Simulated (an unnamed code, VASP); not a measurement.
# BeCN2 at 4 levels of theory: results, times and hardware

The system is a crystal of composition BeCN2. A run at the G₀W₀@PBE level (4 atoms, 6×6×6 k mesh) took 11 min in the unnamed code, on 2 threads of an Arm Neoverse N1.

Cell: 4 atoms, space group R3m, edges of 4.591 Å, angles of 32.8°, 6.32 Å³ per atom. Single points, computed with the unnamed code. Settings: plane waves to 420 eV with PAW; no spin polarisation. Hardware for each run: 2 threads of an Arm Neoverse N1.
- G₀W₀@HSE06 (6×6×6 mesh; 95 empty bands; screening to 140 eV; contour deformation): 4.9 min; gap 4.37 eV
- G₀W₀@LDA (6×6×6 mesh; 95 empty bands; screening to 140 eV; contour deformation): 3.3 min; gap 3.94 eV
- G₀W₀@PBE (6×6×6 mesh; 174 empty bands; screening to 210 eV; contour deformation): 11 min; gap 4.05 eV
- G₀W₀@PBE (8×8×8 mesh; 41 empty bands; screening to 80 eV; contour deformation): 7.0 min; gap 3.82 eV

No ratio to G₀W₀@HSE06 is drawn for G₀W₀@PBE (8×8×8 mesh), since the runs differ in settings. The 4.37 eV of G₀W₀@HSE06 is a quasiparticle gap; its starting point has 3.80 eV.

The cell is the same as above. Single point with forces and stress, computed with VASP 6.6.1. Settings: plane waves to 520 eV with PAW (Be, C, N); a 6×6×6 k mesh; no spin polarisation. HSE06 result: gap 3.80 eV, pressure −4.7 GPa, largest force 0.543 eV/Å.

The forces show that the atoms are well away from equilibrium.

The G₀W₀@PBE (6×6×6 mesh) run was launched with `dft run input.yaml --threads 2 --pin off --max-ram 3686MiB --backend cpu --events-out ev --progress --plain --runs-dir out`.

Times are wall-clock times, each measured once on a host shared with other jobs, which makes it rough. The unnamed code was a development build of December 2026, and later builds may differ in speed. Gaps are read on the k mesh, which can miss the band edges. Results belong to these settings; their convergence is not shown here.
